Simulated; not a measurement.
# How long does CCSD(T) take for B2SiH4O?

B2SiH4O (SMILES BB[SiH]=O) has 8 atoms, and is taken here as neutral and with spin multiplicity 1. A run at the CCSD(T)/def2-TZVPP level (191 basis functions) needed 29 s, on 2 threads of an Intel Xeon Platinum 8488C (Sapphire Rapids). Every run below took under a minute.

Neighbour distances include: Si–O 1.52 Å, B–Si 2.01 Å, B–B 1.61 Å, Si–H 1.50 Å. Single points, run with an electronic-structure code. Settings: def2-TZVPP (191 functions). Each one ran with 2 threads of an Intel Xeon Platinum 8488C (Sapphire Rapids).

| Method | Energy (hartree) | Correlation energy (hartree) | HOMO–LUMO gap (eV) | Wall time | Notes |
| --- | --- | --- | --- | --- | --- |
| PBE-D4 | −416.50156 | – | – | 1.4 s |  |
| r²SCAN-D4 | −416.71483 | – | – | 2.4 s |  |
| B3LYP-D4 | −416.85986 | – | – | 2.0 s |  |
| PBE0-D4 | −416.53548 | – | 4.88 | 1.9 s |  |
| ωB97M-V | −416.73694 | – | – | 5.5 s |  |
| CCSD(T) | −416.09324 | −0.60385 | – | 29 s | 8 frozen orbitals |

At the same numerical settings on the same kind of machine, r²SCAN-D4 took about 1.6 times as long as PBE-D4, ωB97M-V about 3.8 times and CCSD(T) about 20 times.

The CCSD(T) run was launched with `dft run in.yaml --threads 2 --pin off --events-out ev --progress --plain --max-ram 4352MiB`.

Each time is the wall time of a single run on a shared host, where other jobs can slow it. The times of the program are those of a development build of December 2026. Unless noted, its times include a search for a lower state from other starts. The results hold for the settings shown, and need not be converged.
